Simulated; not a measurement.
# Timings for Al7F6: PBE and PBE0

Al7F6 has 13 atoms, and is taken here with a charge of −1 and with spin multiplicity 1. A run at the PBE0-D4/def2-TZVP level (445 basis functions) needed 35 s, on 4 threads of an Arm Neoverse V2, building on an earlier run. Every run below took under a minute.

Neighbour distances: Al–Al 2.59 to 2.91 Å, Al–F 1.81 to 2.03 Å. Single points, run with an electronic-structure code. Settings: def2-TZVP (445 functions); no search from other starts; started from an earlier run. Each run used 4 threads of an Arm Neoverse V2.

| Method | Energy (hartree) | HOMO–LUMO gap (eV) | Wall time |
| --- | --- | --- | --- |
| PBE-D4 | −2295.50093 | 1.25 | 13 s |
| PBE0-D4 | −2295.61769 | 2.44 | 35 s |

No cost ratio is given, because of a start from an earlier run.

The PBE0-D4 run was launched with `dft run in.yaml --threads 4 --pin off --events-out ev --progress --plain --max-ram 6963MiB`.

Times are wall-clock times, each measured once on a host shared with other jobs, which makes it rough. The times of the program are those of a development build of December 2026. The results hold for the settings shown, and need not be converged.
